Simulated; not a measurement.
What PBE and CCSD(T) cost for C4H12O3Sn

C4H12O3Sn has 20 atoms, and is taken here as neutral and with spin multiplicity 1. A run at the CCSD(T)/def2-TZVPP level took 32 s, on one NVIDIA H100 GPU and 4 threads of an AMD EPYC 7R13 (Zen 3). Every run below took under a minute.

Neighbour distances include: Sn–O 1.99 Å, Sn–C 2.16 Å, C–C 1.53 Å, O–H 0.97 Å. Single points, run with an electronic-structure code. Settings: def2-TZVPP; core potential. Each run used one NVIDIA H100 GPU and 4 threads of an AMD EPYC 7R13 (Zen 3).

Method     Energy (hartree)  Dipole (D)  Wall time  Notes
PBE-D4     −599.40980        1.12        4.4 s      also forces
r²SCAN-D4  −599.73685        1.16        4.8 s      also forces
B3LYP-D4   −599.96597        1.17        3.4 s      also forces
PBE0-D4    −599.43889        1.14        3.8 s      also forces
ωB97M-V    −599.65139        1.09        6.0 s      also forces
B2PLYP     −599.35329        –           4.8 s
MP2        −598.39088        –           3.9 s
CCSD(T)    −598.49403        –           32 s

No ratio to PBE-D4 is drawn for the higher levels, because of different settings or a GPU on a shared host.

Times are wall-clock times, each measured once on a shared host, where other jobs can slow it. Other jobs may have used the GPU too. The times of the program are those of a development build of December 2026. Unless noted, its times include a search for a lower state from other starts. The results hold for the settings shown, and need not be converged.
